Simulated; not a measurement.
# The cost of calculations on Ge48H16Cl2

The system is a slab of composition Ge48H16Cl2. A run at the HSE06-D3(BJ) level (66 atoms, 1×1×1 k mesh) finished in 14 s, on one NVIDIA H100 GPU and 4 threads of an AMD EPYC 7R13 (Zen 3). Every run below took under a minute.

Cell: 66 atoms, edges of 11.316, 11.316 and 23.742 Å, angles of 90°. Single points, computed with an electronic-structure code. Settings: a 1×1×1 k mesh; no spin polarisation. Each one ran with one NVIDIA H100 GPU and 4 threads of an AMD EPYC 7R13 (Zen 3).

| Method | Basis | Gap (eV) | Largest force (eV/Å) | Wall time | Notes |
| --- | --- | --- | --- | --- | --- |
| PBE | PAW, 420 eV | 0.60 | 0.289 | 2.4 s | also forces |
| PBEsol | PAW, 420 eV | 0.58 | 0.308 | 2.6 s | also forces |
| r²SCAN | PAW, 500 eV | 0.74 | 0.355 | 6.3 s | also forces |
| HSE06-D3(BJ) | PAW, 420 eV | 1.10 | – | 14 s |  |

No ratio to PBE is drawn for r²SCAN or HSE06-D3(BJ), since the runs differ in settings. From PBE to HSE06-D3(BJ) the gap goes from 0.60 to 1.10 eV.

Each time is the wall time of a single run on a shared host, where other jobs can slow it. Other jobs may have used the GPU too. The times of the program are those of a development build of December 2026. Gaps lie between the cell's highest filled and lowest empty level on the k mesh. Results belong to these settings; their convergence is not shown here.
